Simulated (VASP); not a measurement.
Rb2HCl6: results and run times by method

The system is a crystal of composition Rb2HCl6. A run at the r²SCAN level (9 atoms, 6×6×6 k mesh) finished in 9.7 min in VASP, with 1 MPI rank on an Intel Xeon.

Cell: 9 atoms, space group Fm-3m, edges of 7.171 Å, angles of 60°, 28.98 Å³ per atom. Single point with forces and stress, computed with VASP 6.6.1. Settings: plane waves to 520 eV with PAW (Cl, H, Rb_sv); a 3×3×3 k mesh; no spin polarisation. RPBE took 1.7 min with 1 MPI rank on an Intel Xeon Platinum 8259CL (Cascade Lake). Result: no gap, pressure −0.4 GPa, largest force 0.246 eV/Å.

Another cell: 9 atoms, space group Fm-3m, edges of 7.016 Å, angles of 60°, 27.13 Å³ per atom. Single point with forces, stress and fields on a grid, computed with VASP 6.6.1. Settings: plane waves to 550 eV with PAW (Cl, H, Rb_sv); a 6×6×6 k mesh; no spin polarisation. r²SCAN took 9.7 min with 1 MPI rank on an Intel Xeon. Result: no gap, pressure −2.4 GPa, largest force 0.209 eV/Å.

The time of r²SCAN includes a first step with PBE, which took 2.4 min.

Each step of the r²SCAN run was launched with:
    mpirun -np 1 vasp_std > vasp.out

Each time is the wall time of a single run on a shared host, where other jobs can slow it. Results belong to these settings; their convergence is not shown here.
